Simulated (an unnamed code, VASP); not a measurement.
# What PBE cost for Tm

The system is a crystal of composition Tm. A run at the r²SCAN+U level (2 atoms, 7×7×7 k mesh) finished in the unnamed code, on 2 threads of an Intel Xeon 6975P-C (Granite Rapids).

Starting cell: 1 atom, space group Fm-3m, edges of 3.490 Å, angles of 60°, 30.07 Å³ per atom. Relaxations of cell and atoms, computed with VASP 6.6.1. Further output: populations. Settings: plane waves to 600 eV with PAW (Tm); a 7×7×7 k mesh; spin-polarised. Hardware for each run: 1 MPI rank on an Intel Xeon Platinum 8375C (Ice Lake).

| Method | Relaxed volume (Å³/atom) | Gap (eV) | Net moment (μB) | Wall time |
| --- | --- | --- | --- | --- |
| PBE | 34.54 | none | 1.01 | 8.5 min |
| revPBE | 36.89 | none | 1.00 | 10 min |

No ratio is drawn from the two times, because of possibly different states.

Another cell: 2 atoms, space group Fm-3m, edges of 6.045 Å, angles of 33.6°, 30.07 Å³ per atom. Single point with forces, stress and fields on a grid, run with the unnamed code. Settings: plane waves to 500 eV with PAW; a 7×7×7 k mesh; no spin polarisation; r²SCAN+U (U = 5 eV on Tm) on 2 threads of an Intel Xeon 6975P-C (Granite Rapids). Result: no gap, pressure 6.1 GPa.

The r²SCAN+U run was launched with `dft run input.yaml --threads 2 --pin off --max-ram 5632MiB --backend cpu --events-out ev --progress --plain --runs-dir out`.

Each time is the wall time of a single run on a host shared with other jobs, which makes it rough. The unnamed code was a development build of December 2026. Some runs may not have reached the lowest state. The results hold for the settings shown, and need not be converged.
